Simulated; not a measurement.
# How long does r²SCAN take for CH2NaOSi?

CH2NaOSi (SMILES O=[Si]1[CH2][Na-]1) has 6 atoms, and is taken here with a charge of −1 and with spin multiplicity 1. A run at the r²SCAN-D4/def2-SVPD level (101 basis functions) took 1.7 s, on 2 threads of an Arm Neoverse V2. Every run below took under ten seconds.

Neighbour distances include: Na–Si 2.63 Å, Si–O 1.55 Å, Si–C 1.84 Å, Na–C 2.55 Å. Single points, run with an electronic-structure code. Each one ran with 2 threads of an Arm Neoverse V2.

| Method | Basis | Energy (hartree) | Wall time | Notes |
| --- | --- | --- | --- | --- |
| r²SCAN-D4 | def2-SVPD (101 functions) | −565.98344 | 1.7 s | no search from other starts |
| HF | STO-3G (30 functions) | −557.42636 | 0.08 s |  |

No cost ratio is given, since the runs differ in settings.

The r²SCAN-D4/def2-SVPD run was launched with `dft run input.yaml --threads 2 --pin off --max-ram 4350MiB --events-out events.jsonl --progress --plain --runs-dir runs`.

Times are wall-clock times, each measured once on a shared host, where other jobs can slow it. The program was a development build of December 2026, and later builds may differ in speed. Unless noted, its times include a search for a lower state from other starts. The results hold for the settings shown, and need not be converged.
